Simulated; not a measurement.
# How long does r²SCAN take for GeSOF2?

GeSOF2 has 5 atoms, and is taken here as neutral and with spin multiplicity 3, which need not be its ground state. A run at the r²SCAN-D4/def2-SVP level (92 basis functions) needed 5.7 s, on 1 thread of an Arm Neoverse V1.

Neighbour distances: Ge–F 1.84 Å, S–O 1.48 Å. No bond of normal length joins GeF2 and SO, which come within 2.40 Å. Single points, computed with an electronic-structure code. Settings: unrestricted. Hardware for each run: 1 thread of an Arm Neoverse V1.

| Method | Basis | Energy (hartree) | Wall time | Notes |
| --- | --- | --- | --- | --- |
| r²SCAN-D4 | def2-SVP (92 functions) | −2749.36991 | 5.7 s | no search from other starts |
| HF | STO-3G (42 functions) | −2714.77061 | 1.5 s |  |

No cost ratio is given, since the runs differ in settings.

The r²SCAN-D4/def2-SVP run was launched with `dft run input.yaml --threads 1 --pin off --max-ram 2610MiB --events-out events.jsonl --progress --plain --runs-dir runs`.

Each time is the wall time of a single run on a host shared with other jobs, which makes it rough. The times of the program are those of a development build of December 2026. Unless noted, its times include a search for a lower state from other starts. The results hold for the settings shown, and need not be converged.
